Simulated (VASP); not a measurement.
# What LDA and r²SCAN cost for HfGa

The system is a crystal of composition HfGa. A run at the r²SCAN level (2 atoms, 10×10×10 k mesh) finished in 85 s in VASP, with 1 MPI rank on an Intel Xeon. Every run below took under five minutes.

Cell: 2 atoms, space group Pm-3m, edges of 3.343 Å, angles of 90°, 18.68 Å³ per atom. Single points, computed with VASP 6.6.1. Settings: a 10×10×10 k mesh; no spin polarisation. Hardware for each run: 1 MPI rank on an Intel Xeon.

| Method | Basis | Gap (eV) | Pressure (GPa) | Wall time |
| --- | --- | --- | --- | --- |
| LDA | PAW (Ga_d, Hf_pv), 500 eV | none | −8.2 | 12 s |
| RPBE | PAW (Ga_d, Hf_pv), 500 eV | none | 2.6 | 14 s |
| r²SCAN | PAW (Ga_d, Hf_pv), 550 eV | none | −3.2 | 85 s |

No ratio to LDA is drawn for r²SCAN, since the runs differ in settings. The time of r²SCAN includes a first step with PBE, which took 18 s.

Each step of the r²SCAN run was launched with `mpirun -np 1 vasp_std > vasp.out`.

Times are wall-clock times, each measured once on a host shared with other jobs, which makes it rough. The results hold for the settings shown, and need not be converged.
